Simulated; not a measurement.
Timings for CH6FSi2: BLYP, CCSD(T) and more

CH6FSi2 (SMILES C[SiH](F)[SiH2]) has 10 atoms, and is taken here as neutral and with spin multiplicity 2. A run at the CCSD(T)/def2-TZVPP level (230 basis functions) needed 9.0 min, on 4 threads of an AMD EPYC 7B13 (Zen 3).

Neighbour distances include: Si–Si 2.33 Å, Si–F 1.61 Å, Si–C 1.86 Å, Si–H 1.49 Å. Single points, computed with an electronic-structure code. Settings: unrestricted. Each run used 4 threads of an AMD EPYC 7B13 (Zen 3).

Method      Basis                       Energy (hartree)  Correlation energy (hartree)  Dipole (D)  Wall time  Notes
BLYP-D4     def2-TZVPP (230 functions)  −720.61854        –                             –           2.3 s
revPBE-D4   def2-TZVPP (230 functions)  −720.49879        –                             –           2.3 s
B97M-V      def2-TZVPP (230 functions)  −720.46425        –                             –           8.0 s
r²SCAN-D4   def2-TZVPP (230 functions)  −720.53068        –                             1.59        4.9 s      also forces
HSE06-D4    def2-TZVPP (230 functions)  −720.24110        –                             –           3.9 s
PBE0-D4     def2-TZVPP (230 functions)  −720.26171        –                             –           3.4 s
r²SCANh-D4  def2-TZVPP (230 functions)  −720.52125        –                             –           6.0 s
B2PLYP      def2-TZVPP (230 functions)  −720.30911        –                             –           4.8 s      12 frozen orbitals
MP2         def2-QZVPP (434 functions)  −719.51635        −0.70657                      –           17 s       12 frozen orbitals
RPA@PBE     def2-TZVPP (230 functions)  −719.86169        −1.13235                      –           4.5 s      12 frozen orbitals
CCSD(T)     def2-TZVPP (230 functions)  −719.51074        −0.72570                      –           9.0 min    12 frozen orbitals

No ratio to BLYP-D4/def2-TZVPP is drawn for the higher levels, because of different settings or searches for a lower state.

The CCSD(T)/def2-TZVPP run was launched with:
    dft run in.yaml --threads 4 --pin off --events-out ev --progress --plain --max-ram 10444MiB

Times are wall-clock times, each measured once on a shared host, where other jobs can slow it. The times of the program are those of a development build of December 2026. Unless noted, its times include a search for a lower state from other starts. The results hold for the settings shown, and need not be converged.
